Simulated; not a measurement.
# MgCdO2: results and run times by method

The system is a periodic cell of composition MgCdO2. A run at the HSE06 level (64 atoms, 1×1×1 shifted k mesh) finished in 5.4 min, on 7 threads of an Arm Neoverse V2. Every run below took under ten minutes.

Cell: 64 atoms, space group P1, edges of 8.905 Å, angles of 90°, 11.03 Å³ per atom. Single points with forces, populations and analysis of states, computed with an electronic-structure code. Settings: plane waves to 420 eV with PAW; a 1×1×1 shifted k mesh; no spin polarisation. Each run used 7 threads of an Arm Neoverse V2.
- PBEsol (also stress): 12 s; gap 2.85 eV, largest force 5.020 eV/Å
- HSE06: 5.4 min; gap 4.48 eV, largest force 5.377 eV/Å

No ratio is drawn from the two times, since the runs differ in settings. The gap is 1.63 eV wider with HSE06 than with PBEsol. The forces show that the atoms are well away from equilibrium.

Each time is the wall time of a single run on a shared host, where other jobs can slow it. The times of the program are those of a development build of December 2026. Gaps are read on the k mesh, which can miss the band edges. The 1×1×1 mesh is coarse, and a denser one would cost more. Results belong to these settings; their convergence is not shown here.
